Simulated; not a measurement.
# The cost of calculations on SnH5O3F

SnH5O3F has 10 atoms, and is taken here as neutral and with spin multiplicity 1. A geometry optimisation at the PBE0-D4/def2-SVP level (107 basis functions) took 94 s, on 2 threads of an Intel Xeon Platinum 8488C (Sapphire Rapids).

Neighbour distances at the start: Sn–F 1.90 Å, Sn–O 1.96 Å, O–H 0.97 Å, H–H 0.72 Å. No bond of normal length joins SnH3O3F and H2, which come within 2.12 Å. Geometry optimisation, run with an electronic-structure code. Settings: def2-SVP (107 functions); core potential. PBE0-D4 took 94 s on 2 threads of an Intel Xeon Platinum 8488C (Sapphire Rapids). Result: energy −542.25821 hartree, dipole 0.79 D.

Neighbour distances at the start: Sn–F 1.90 Å, Sn–O 1.97 to 1.98 Å, O–H 0.97 Å, H–H 0.72 Å. No bond of normal length joins SnH3O3F and H2, which come within 2.13 Å. Geometry optimisation, computed with an electronic-structure code. Settings: def2-SVP (107 functions); core potential. r²SCAN-D4 took 45 s on 4 threads of an Arm Neoverse V2. Result: energy −542.51611 hartree, dipole 1.25 D.

The PBE0-D4 run was launched with `dft run input.yaml --threads 2 --pin off --max-ram 3072MiB --backend cpu --events-out ev --progress --plain --runs-dir out`.

Each time is the wall time of a single run on a host shared with other jobs, which makes it rough. The program was a development build of December 2026, and later builds may differ in speed. Unless noted, its times include a search for a lower state from other starts. The results hold for the settings shown, and need not be converged.
